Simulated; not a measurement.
# What PBE and PBE0 cost for HfH2OCl3F

HfH2OCl3F has 8 atoms, and is taken here as neutral and with spin multiplicity 1. A geometry optimisation at the PBE0-D4/def2-SVP level (124 basis functions) took 38 s, on 4 threads of an Arm Neoverse V1.

Neighbour distances at the start include: Hf–Cl 2.35 Å, Hf–F 1.95 Å, Hf–O 1.89 Å, Cl–H 1.33 Å. No bond of normal length joins HfHOCl2F and HCl, which come within 2.12 Å. Geometry optimisation, computed with an electronic-structure code. Settings: def2-SVP (124 functions); core potential. PBE0-D4 took 38 s on 4 threads of an Arm Neoverse V1. Result: energy −1604.01154 hartree, dipole 3.74 D.

Neighbour distances at the start include: Hf–Cl 2.36 Å, Hf–F 1.96 Å, Hf–O 1.90 Å, Cl–H 1.34 Å. No bond of normal length joins HfHOCl2F and HCl, which come within 2.12 Å. Geometry optimisation, run with an electronic-structure code. Settings: def2-SVP (124 functions); core potential. PBE-D4 took 21 s on 4 threads of an Arm Neoverse V2. Result: energy −1603.93633 hartree, dipole 1.95 D.

The PBE0-D4 run was launched with `dft run input.yaml --threads 4 --pin off --max-ram 5120MiB --backend cpu --events-out ev --progress --plain --runs-dir out`.

Times are wall-clock times, each measured once on a host shared with other jobs, which makes it rough. The program was a development build of December 2026, and later builds may differ in speed. Unless noted, its times include a search for a lower state from other starts. Results belong to these settings; their convergence is not shown here.
